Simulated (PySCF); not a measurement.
# Timings for C6H8ClN: BLYP and PBE0

C6H8ClN (SMILES CCC1(C#N)CC1Cl) has 16 atoms, and is taken here as neutral and with spin multiplicity 1. A TDDFT calculation at the PBE0/def2-SVPD level (231 basis functions) finished in 50 s in PySCF, on 1 thread of an Arm Neoverse V1.

Neighbour distances: C–Cl 1.76 Å, C–N 1.14 Å, C–C 1.43 to 1.53 Å, C–H 1.08 to 1.09 Å. TDDFT calculations with polarisability, computed with PySCF 2.14.0 (with in-house routines). Settings: def2-SVPD (231 functions); density fitting.
- BLYP (1 singlet and 2 triplets): 25 s on 1 thread of an AMD EPYC 9R45 (Zen 5); lowest singlet excitation 6.34 eV, HOMO–LUMO gap 6.12 eV
- PBE0 (6 singlets and 2 triplets; also fields on a grid): 50 s on 1 thread of an Arm Neoverse V1; lowest singlet excitation 6.92 eV, HOMO–LUMO gap 8.48 eV

No cost ratio is given, since the runs differ in hardware and settings.

Each time is the wall time of a single run on a host shared with other jobs, which makes it rough. Results belong to these settings; their convergence is not shown here.
